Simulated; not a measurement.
# BNH6O: results and run times by method

BNH6O has 9 atoms, and is taken here as neutral and with spin multiplicity 1. A run at the CCSD(T)/def2-TZVPP level (177 basis functions) took 28 s, on 2 threads of an Arm Neoverse V2.

Neighbour distances include: B–O 1.43 Å, B–N 1.68 Å, O–H 0.96 Å, N–H 1.01 to 1.02 Å. The geometry need not be a minimum. Single points, computed with an electronic-structure code. Each run used 2 threads of an Arm Neoverse V2.

| Method | Basis | Energy (hartree) | Correlation energy (hartree) | HOMO–LUMO gap (eV) | Wall time | Notes |
| --- | --- | --- | --- | --- | --- | --- |
| LDA | def2-TZVPP (177 functions) | −157.23284 | – | – | 0.80 s |  |
| PBE-D4 | def2-TZVPP (177 functions) | −158.35478 | – | – | 1.3 s |  |
| B97M-V | def2-TZVPP (177 functions) | −158.52606 | – | – | 6.0 s |  |
| r²SCAN-D4 | def2-TZVPP (177 functions) | −158.46243 | – | – | 2.5 s |  |
| HF | STO-3G (21 functions) | −155.46608 | – | – | 0.10 s |  |
| B3LYP-D4 | def2-TZVPP (177 functions) | −158.57042 | – | – | 1.6 s |  |
| PBE0-D4 | def2-TZVPP (177 functions) | −158.36925 | – | 7.26 | 1.6 s |  |
| ωB97M-V | def2-TZVPP (177 functions) | −158.47833 | – | – | 4.9 s |  |
| B2PLYP | def2-TZVPP (177 functions) | −158.42813 | – | – | 3.1 s | 3 frozen orbitals |
| MP2 | def2-QZVPP (351 functions) | −158.25123 | −0.64248 | – | 11 s | 3 frozen orbitals |
| RPA@PBE | def2-TZVPP (177 functions) | −158.54773 | −0.97831 | – | 2.9 s | 3 frozen orbitals |
| CCSD(T) | def2-TZVPP (177 functions) | −158.24792 | −0.64718 | – | 28 s | 3 frozen orbitals |

At the same numerical settings on the same kind of machine, B2PLYP/def2-TZVPP took about 2.4 times as long as PBE-D4/def2-TZVPP, RPA@PBE/def2-TZVPP about 2.2 times and CCSD(T)/def2-TZVPP about 22 times. No ratio to PBE-D4/def2-TZVPP is drawn for MP2/def2-QZVPP, since the runs differ in settings.

The CCSD(T)/def2-TZVPP run was launched with `dft run in.yaml --threads 2 --pin off --events-out ev --progress --plain --max-ram 4352MiB`.

Each time is the wall time of a single run on a host shared with other jobs, which makes it rough. The program was a development build of December 2026, and later builds may differ in speed. Unless noted, its times include a search for a lower state from other starts. The results hold for the settings shown, and need not be converged.
